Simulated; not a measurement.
# C2H2F2Ga: results and run times by method

C2H2F2Ga (SMILES FC=[CH][Ga+][F]) has 7 atoms, and is taken here with a charge of +1 and with spin multiplicity 1. A run at the CCSD(T)/def2-SVP level (98 basis functions) took 13 s, on 1 thread of an Intel Xeon Platinum 8488C (Sapphire Rapids). Every run below took under a minute.

Neighbour distances include: Ga–F 1.69 Å, Ga–C 1.87 Å, C–F 1.31 Å, C–C 1.34 Å. Single points, computed with an electronic-structure code. Each one ran with 1 thread of an Intel Xeon Platinum 8488C (Sapphire Rapids).

| Method | Basis | Energy (hartree) | Correlation energy (hartree) | HOMO–LUMO gap (eV) | Wall time | Notes |
| --- | --- | --- | --- | --- | --- | --- |
| PBE0 | def2-TZVPD (226 functions) | −2201.25103 | – | 6.34 | 9.9 s | also forces |
| MP2 | def2-TZVPP (200 functions) | −2199.88775 | −1.00403 | – | 6.6 s | 13 frozen orbitals |
| CCSD(T) | def2-SVP (98 functions) | −2199.14212 | −0.85078 | – | 13 s | 13 frozen orbitals |

No ratio to PBE0/def2-TZVPD is drawn for MP2/def2-TZVPP or CCSD(T)/def2-SVP, since the runs differ in settings.

Another geometry was used too. Neighbour distances include: Ga–F 1.72 Å, Ga–C 2.05 Å, C–F 1.30 Å, C–C 1.33 Å. Single point, computed with an electronic-structure code. Settings: def2-SVP (98 functions); no search from other starts. r²SCAN-D4 took 1.6 s on 1 thread of an Intel Xeon Platinum 8488C (Sapphire Rapids). Result: energy −2201.04887 hartree, HOMO–LUMO gap 3.59 eV.

The CCSD(T)/def2-SVP run was launched with `dft run input.yaml --threads 1 --pin off --max-ram 2610MiB --events-out events.jsonl --progress --plain --runs-dir runs`.

Each time is the wall time of a single run on a shared host, where other jobs can slow it. The times of the program are those of a development build of December 2026. Unless noted, its times include a search for a lower state from other starts. The results hold for the settings shown, and need not be converged.
